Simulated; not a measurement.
# Timings for Ni2Al: PBE, r²SCAN and more

The system is a crystal of composition Ni2Al. A relaxation of cell and atoms at the r²SCAN level (6 atoms, 12×12×8 k mesh) needed 65 s, on 1 thread of an AMD EPYC 9R45 (Zen 5). Every run below took under five minutes.

Starting cell: 6 atoms, space group P-3m1, edges of 3.974, 3.974 and 4.904 Å, angles of 90°, 90° and 120°, 11.18 Å³ per atom. Relaxations of cell and atoms, run with an electronic-structure code. Settings: a 12×12×8 k mesh; no spin polarisation. Each one ran with 1 thread of an AMD EPYC 9R45 (Zen 5).

| Method | Basis | Relaxed volume (Å³/atom) | Gap (eV) | Wall time |
| --- | --- | --- | --- | --- |
| PBE | PAW, 420 eV | 11.62 | none | 43 s |
| PBEsol | PAW, 420 eV | 11.19 | none | 37 s |
| r²SCAN | PAW, 500 eV | 11.22 | none | 65 s |

No ratio to PBE is drawn for r²SCAN, since the runs differ in settings.

The r²SCAN run was launched with `dft run input.yaml --threads 1 --pin off --max-ram 2560MiB --backend cpu --events-out ev --progress --plain --runs-dir out`.

Times are wall-clock times, each measured once on a host shared with other jobs, which makes it rough. The program was a development build of December 2026, and later builds may differ in speed. The results hold for the settings shown, and need not be converged.
